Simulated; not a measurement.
# C20H14N4: results and run times by method

C20H14N4 has 38 atoms, and is taken here with a charge of +1 and with spin multiplicity 2. A run at the PBE0-D4/def2-TZVP level (828 basis functions) needed 18 s, on one NVIDIA H100 GPU and 2 threads of an AMD EPYC 7R13 (Zen 3). Every run below took under a minute.

Neighbour distances: C–N 1.33 to 1.35 Å, C–C 1.39 to 1.48 Å, C–H 1.10 to 1.11 Å. Single points, computed with an electronic-structure code. Settings: def2-TZVP (828 functions); unrestricted; no search from other starts; density fitting. Each run used one NVIDIA H100 GPU and 2 threads of an AMD EPYC 7R13 (Zen 3).
- PBE-D4 (started from an earlier run): 22 s; energy −988.48077 hartree
- PBE0-D4: 18 s; energy −988.51810 hartree

No cost ratio is given, since the runs differ in settings. A busy host probably lengthened the run of PBE0-D4.

The PBE0-D4 run was launched with `dft run in.yaml --threads 2 --pin off --events-out ev --progress --plain --max-ram 32768MiB --backend cuda --devices 0, --max-vram 18GiB`.

Each time is the wall time of a single run on a shared host, where other jobs can slow it. Other jobs may have used the GPU too. The times of the program are those of a development build of December 2026. Results belong to these settings; their convergence is not shown here.
